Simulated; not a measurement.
# What HF and r²SCAN cost for GaAlSiH5OF

GaAlSiH5OF (SMILES [F][GaH][SiH2][O][AlH2]) has 10 atoms, and is taken here as neutral and with spin multiplicity 1. A run at the r²SCAN-D4/def2-SVP level (121 basis functions) finished in 2.8 s, on 2 threads of an Intel Xeon Platinum 8375C (Ice Lake). Every run below took under ten seconds.

Neighbour distances include: Ga–Si 2.42 Å, Ga–F 1.78 Å, Si–O 1.65 Å, Al–O 1.67 Å. Single points, computed with an electronic-structure code. Hardware for each run: 2 threads of an Intel Xeon Platinum 8375C (Ice Lake).

| Method | Basis | Energy (hartree) | HOMO–LUMO gap (eV) | Wall time | Notes |
| --- | --- | --- | --- | --- | --- |
| r²SCAN-D4 | def2-SVP (121 functions) | −2634.26498 | 4.34 | 2.8 s | no search from other starts |
| HF | STO-3G (51 functions) | −2600.32663 | – | 1.2 s |  |

No cost ratio is given, since the runs differ in settings.

The r²SCAN-D4/def2-SVP run was launched with `dft run input.yaml --threads 2 --pin off --max-ram 4350MiB --events-out events.jsonl --progress --plain --runs-dir runs`.

Times are wall-clock times, each measured once on a host shared with other jobs, which makes it rough. The times of the program are those of a development build of December 2026. Unless noted, its times include a search for a lower state from other starts. Results belong to these settings; their convergence is not shown here.
